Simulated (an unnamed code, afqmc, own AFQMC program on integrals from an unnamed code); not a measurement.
# The cost of calculations on HBrF

HBrF has 3 atoms, and is taken here as neutral and with spin multiplicity 2. A run at the CCSDT(Q)/cc-pVTZ level (87 basis functions) finished in 30 s in the unnamed code, on one NVIDIA H100 GPU and 2 threads of an AMD EPYC 7R13 (Zen 3).

Neighbour distances: Br–H 1.55 Å, F–H 1.07 Å. The geometry need not be a minimum. Single points, computed with the unnamed code. Settings: cc-pVTZ (87 functions).

| Method | Energy (hartree) | Correlation energy (hartree) | Wall time | Hardware | Notes |
| --- | --- | --- | --- | --- | --- |
| PBE | −2674.12426 | – | 8.5 s | 1 thread, AMD EPYC 7R13 (Zen 3) | unrestricted |
| B97M-V | −2674.09448 | – | 34 s | 1 thread, AMD EPYC 7R13 (Zen 3) | unrestricted |
| r²SCAN | −2674.54462 | – | 25 s | 1 thread, AMD EPYC 7R13 (Zen 3) | unrestricted |
| HF | −2672.43663 | – | 3.2 s | 1 thread, AMD EPYC 7R13 (Zen 3) | unrestricted |
| B3LYP | −2674.63152 | – | 12 s | 1 thread, AMD EPYC 7R13 (Zen 3) | unrestricted |
| PBE0 | −2674.20444 | – | 9.0 s | 1 thread, AMD EPYC 7R13 (Zen 3) | unrestricted |
| ωB97M-V | −2674.42043 | – | 31 s | 1 thread, AMD EPYC 7R13 (Zen 3) | unrestricted |
| B2PLYP | −2674.12435 | – | 6.5 s | 1 thread, AMD EPYC 7R13 (Zen 3) | 15 frozen orbitals; unrestricted |
| RPA@PBE | −2673.09199 | −0.71808 | 13 s | 1 thread, AMD EPYC 7R13 (Zen 3) | 15 frozen orbitals; unrestricted |
| SC-NEVPT2(3,3) | −2672.85457 | – | 5.5 s | 1 × NVIDIA H100 + 2 threads, AMD EPYC 7R13 (Zen 3) | frozen core; restricted open-shell |
| CCSD(T) | −2672.89094 | −0.45429 | 38 s | 1 thread, AMD EPYC 7R13 (Zen 3) | 15 frozen orbitals; unrestricted; also forces |
| CCSDT(Q) | −2672.89214 | −0.45549 | 30 s | 1 × NVIDIA H100 + 2 threads, AMD EPYC 7R13 (Zen 3) | 15 frozen orbitals; unrestricted |

No ratio to PBE is drawn for the higher levels, because of different hardware or settings or searches for a lower state. CCSDT(Q) lies 1.20 millihartree below CCSD(T).

The geometry is the same as above. Single point, run with afqmc (an in-house AFQMC program). Settings: cc-pVTZ (87 functions); unrestricted; 15 correlated electrons; integrals made beforehand. AFQMC/CISD (phaseless, with the CISD trial state; statistical error 0.22 millihartree) result: energy −2672.89110 hartree.

The CCSDT(Q) run was launched with `dft run in.yaml --threads 2 --pin off --events-out ev --progress --plain --max-ram 16896MiB --backend cuda --devices 0, --max-vram 18GiB`.

Times are wall-clock times, each measured once on a shared host, where other jobs can slow it. Other jobs may have used the GPU too. The times of the unnamed code are those of a development build of December 2026. Unless noted, its times include a search for a lower state from other starts. The results hold for the settings shown, and need not be converged.
